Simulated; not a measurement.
# CH5FN: results and run times by method

CH5FN (SMILES CN.[F-]) has 8 atoms, and is taken here with a charge of −1 and with spin multiplicity 1. A run at the CCSD(T)/def2-TZVPPD level (199 basis functions) needed 67 s, on 2 threads of an Arm Neoverse V1.

Neighbour distances: C–N 1.44 Å, N–H 1.01 to 1.07 Å, C–H 1.10 to 1.11 Å. No bond of normal length joins F and CH5N, which come within 1.54 Å. Single points, computed with an electronic-structure code. Hardware for each run: 2 threads of an Arm Neoverse V1.

| Method | Basis | Energy (hartree) | Correlation energy (hartree) | Wall time | Notes |
| --- | --- | --- | --- | --- | --- |
| BLYP-D4 | def2-TZVPPD (199 functions) | −195.78312 | – | 2.1 s |  |
| PBE-D4 | def2-TZVPPD (199 functions) | −195.60679 | – | 1.7 s |  |
| B97M-V | def2-TZVPPD (199 functions) | −195.76790 | – | 7.5 s |  |
| r²SCAN-D4 | def2-TZVPPD (199 functions) | −195.71823 | – | 3.3 s |  |
| B3LYP-D4 | def2-TZVPPD (199 functions) | −195.83845 | – | 2.5 s |  |
| HSE06-D4 | def2-TZVPPD (199 functions) | −195.59907 | – | 2.5 s |  |
| ωB97M-V | def2-TZVPPD (199 functions) | −195.73988 | – | 7.5 s |  |
| B2PLYP | def2-TZVPPD (199 functions) | −195.68530 | – | 4.4 s | 3 frozen orbitals |
| MP2 | def2-QZVPPD (357 functions) | −195.49231 | −0.74968 | 15 s | 3 frozen orbitals |
| CCSD(T) | def2-TZVPPD (199 functions) | −195.47782 | −0.74306 | 67 s | 3 frozen orbitals |

At the same numerical settings on the same kind of machine, ωB97M-V/def2-TZVPPD took about 4.4 times as long as PBE-D4/def2-TZVPPD, B2PLYP/def2-TZVPPD about 2.6 times and CCSD(T)/def2-TZVPPD about 39 times. No ratio to PBE-D4/def2-TZVPPD is drawn for MP2/def2-QZVPPD, since the runs differ in settings.

The CCSD(T)/def2-TZVPPD run was launched with `dft run in.yaml --threads 2 --pin off --events-out ev --progress --plain --max-ram 5222MiB`.

Each time is the wall time of a single run on a shared host, where other jobs can slow it. The program was a development build of December 2026, and later builds may differ in speed. Unless noted, its times include a search for a lower state from other starts. The results hold for the settings shown, and need not be converged.
